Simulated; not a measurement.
# What PBE and CCSDT(Q) cost for BSi2

BSi2 has 3 atoms, and is taken here as neutral and with spin multiplicity 2. A run at the CCSDT(Q)/cc-pVDZ level (50 basis functions) took 86 s, on 1 thread of an Arm Neoverse V1. Every run below took under five minutes.

Neighbour distances: B–Si 1.95 Å. Single points, computed with an electronic-structure code. Settings: unrestricted.

| Method | Basis | Energy (hartree) | Correlation energy (hartree) | Wall time | Hardware | Notes |
| --- | --- | --- | --- | --- | --- | --- |
| PBE | cc-pVTZ (98 functions) | −603.34505 | – | 10 s | 1 × NVIDIA H100 + 2 threads, AMD EPYC 7R13 (Zen 3) |  |
| r²SCAN | cc-pVTZ (98 functions) | −603.59837 | – | 15 s | 1 × NVIDIA H100 + 2 threads, AMD EPYC 7R13 (Zen 3) |  |
| HF | cc-pVTZ (98 functions) | −602.40874 | – | 27 s | 1 thread, AMD EPYC 7R13 (Zen 3) |  |
| HSE06 | cc-pVTZ (98 functions) | −603.37605 | – | 10 s | 1 × NVIDIA H100 + 2 threads, AMD EPYC 7R13 (Zen 3) |  |
| PBE0 | cc-pVTZ (98 functions) | −603.38958 | – | 10 s | 1 × NVIDIA H100 + 2 threads, AMD EPYC 7R13 (Zen 3) |  |
| ωB97M-V | cc-pVTZ (98 functions) | −603.62034 | – | 13 s | 1 × NVIDIA H100 + 2 threads, AMD EPYC 7R13 (Zen 3) |  |
| B2PLYP | cc-pVTZ (98 functions) | −603.40300 | – | 9.5 s | 1 × NVIDIA H100 + 2 threads, AMD EPYC 7R13 (Zen 3) | 11 frozen orbitals |
| MP2 | STO-3G (23 functions) | −595.39474 | −0.07737 | 1.6 s | 1 thread, Intel Xeon Platinum 8488C (Sapphire Rapids) | 11 frozen orbitals; also forces |
| RPA@PBE | cc-pVTZ (98 functions) | −602.87082 | −0.51649 | 15 s | 1 × NVIDIA H100 + 2 threads, AMD EPYC 7R13 (Zen 3) | 11 frozen orbitals |
| BCCD | 6-31G (35 functions) | −602.44763 | −0.21342 | 1.4 s | 1 thread, Intel Xeon Platinum 8488C (Sapphire Rapids) | no frozen orbitals; no search from other starts |

No ratio to PBE/cc-pVTZ is drawn for the higher levels, because of different hardware or settings or searches for a lower state. ⟨S²⟩ of the unrestricted determinant reaches 1.69, against 0.75 for a pure spin state.

Another geometry was used too. Neighbour distances: B–Si 1.88 to 1.92 Å. The geometry need not be a minimum. Single points, run with an electronic-structure code. Settings: cc-pVDZ (50 functions). Each one ran with 1 thread of an Arm Neoverse V1.

| Method | Energy (hartree) | Correlation energy (hartree) | Wall time | Notes |
| --- | --- | --- | --- | --- |
| PBE | −603.32473 | – | 25 s | unrestricted |
| SC-NEVPT2(9,9) | −602.60933 | – | 43 s | frozen core; restricted open-shell |
| CCSDT(Q) | −602.65089 | −0.28190 | 86 s | 11 frozen orbitals; restricted open-shell |

No ratio to PBE is drawn for SC-NEVPT2(9,9) or CCSDT(Q), since the runs differ in settings.

The CCSDT(Q)/cc-pVDZ run was launched with `dft run in.yaml --threads 1 --pin off --events-out ev --progress --plain --max-ram 2393MiB`.

Each time is the wall time of a single run on a shared host, where other jobs can slow it. Other jobs may have used the GPU too. The program was a development build of December 2026, and later builds may differ in speed. Unless noted, its times include a search for a lower state from other starts. The results hold for the settings shown, and need not be converged.
